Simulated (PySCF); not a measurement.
# What B97-2 and PBE0 cost for CH4AgO3S

CH4AgO3S has 10 atoms, and is taken here with a charge of +1 and with spin multiplicity 1. A run at the PBE0-D3(BJ)/def2-TZVP level (225 basis functions) needed 7.0 s in PySCF, on 1 thread of an AMD EPYC 9R45 (Zen 5). Every run below took under ten seconds.

Neighbour distances include: Ag–S 3.01 Å, Ag–O 2.25 Å, S–O 1.46 to 1.59 Å, C–S 1.76 Å. Single points, computed with PySCF 2.14.0 (with in-house routines). Settings: def2-TZVP (225 functions); density fitting; core potential. Each one ran with 1 thread of an AMD EPYC 9R45 (Zen 5).

| Method | Energy (hartree) | HOMO–LUMO gap (eV) | Wall time |
| --- | --- | --- | --- |
| B97-2 | −811.36156 | 5.75 | 7.2 s |
| CAM-B3LYP-D3(BJ) | −811.13948 | 8.40 | 8.9 s |
| PBE0-D3(BJ) | −810.83264 | 6.04 | 7.0 s |

Each time is the wall time of a single run on a shared host, where other jobs can slow it. The results hold for the settings shown, and need not be converged.
